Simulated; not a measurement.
# Timings for CH8GaNO: HF and r²SCAN

CH8GaNO has 12 atoms, and is taken here as neutral and with spin multiplicity 1. A run at the r²SCAN-D4/def2-SVP level (114 basis functions) took 1.8 s, on 2 threads of an Arm Neoverse V2. Every run below took under ten seconds.

Neighbour distances include: Ga–O 1.72 Å, Ga–N 1.76 Å, O–H 0.95 Å, N–H 1.02 Å. No bond of normal length joins CH4, GaNH2O, H and H, which come within 0.81 Å. Single points, run with an electronic-structure code. Hardware for each run: 2 threads of an Arm Neoverse V2.
- r²SCAN-D4 (def2-SVP, 114 functions; no search from other starts): 1.8 s; energy −2097.18987 hartree
- HF (STO-3G, 41 functions): 0.24 s; energy −2070.39869 hartree

No ratio is drawn from the two times, since the runs differ in settings.

The r²SCAN-D4/def2-SVP run was launched with `dft run input.yaml --threads 2 --pin off --max-ram 4350MiB --events-out events.jsonl --progress --plain --runs-dir runs`.

Each time is the wall time of a single run on a host shared with other jobs, which makes it rough. The program was a development build of December 2026, and later builds may differ in speed. Unless noted, its times include a search for a lower state from other starts. Results belong to these settings; their convergence is not shown here.
